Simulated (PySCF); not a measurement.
# What KT3 and PBE0 cost for C4H5P3S

C4H5P3S (SMILES CSc1pcpcp1) has 13 atoms, and is taken here as neutral and with spin multiplicity 1. An NMR calculation at the PBE0/pcSseg-1 level (189 basis functions) needed 36 s in PySCF, on 1 thread of an Intel Xeon Platinum 8259CL (Cascade Lake). Every run below took under a minute.

Neighbour distances: C–S 1.75 to 1.80 Å, C–P 1.72 to 1.77 Å, C–H 1.10 Å. NMR calculations, run with PySCF 2.14.0 (with in-house routines). Settings: pcSseg-1 (189 functions); density fitting. Each run used 1 thread of an Intel Xeon Platinum 8259CL (Cascade Lake).

| Method | Mean C shielding (ppm) | Mean H shielding (ppm) | HOMO–LUMO gap (eV) | Wall time | Notes |
| --- | --- | --- | --- | --- | --- |
| KT3 | 43.6 | 25.75 | 2.44 | 54 s |  |
| PBE0 | 30.9 | 25.26 | 3.89 | 36 s | continuum solvent, water |

No ratio is drawn from the two times, since the runs differ in settings.

Times are wall-clock times, each measured once on a shared host, where other jobs can slow it. Results belong to these settings; their convergence is not shown here.
